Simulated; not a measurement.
How long does PBE0 take for BSiN2H2?

BSiN2H2 (SMILES [NH2+]=BN=[Si]) has 6 atoms, and is taken here with a charge of +1 and with spin multiplicity 3, which need not be its ground state. A run at the PBE0/def2-TZVPD level (172 basis functions) needed 28 s, on 2 threads of an Intel Xeon at 2.5 GHz (Skylake/Cascade Lake).

Neighbour distances: Si–N 1.62 Å, B–N 1.31 to 1.35 Å, N–H 1.02 Å. Single point, run with an electronic-structure code. Settings: def2-TZVPD (172 functions); unrestricted. PBE0 took 28 s on 2 threads of an Intel Xeon at 2.5 GHz (Skylake/Cascade Lake). Result: energy −424.48088 hartree.

Another geometry was used too. Neighbour distances: Si–N 1.64 Å, B–N 1.30 to 1.33 Å, N–H 1.01 Å. Single point, run with an electronic-structure code. Settings: def2-SVP (70 functions); unrestricted; no search from other starts. r²SCAN-D4 took 3.6 s on 2 threads of an Intel Xeon at 2.5 GHz (Skylake/Cascade Lake). Result: energy −424.41318 hartree.

The PBE0/def2-TZVPD run was launched with:
    dft run input.yaml --threads 2 --pin off --max-ram 4350MiB --events-out events.jsonl --progress --plain --runs-dir runs

Each time is the wall time of a single run on a shared host, where other jobs can slow it. The times of the program are those of a development build of December 2026. Unless noted, its times include a search for a lower state from other starts. Results belong to these settings; their convergence is not shown here.
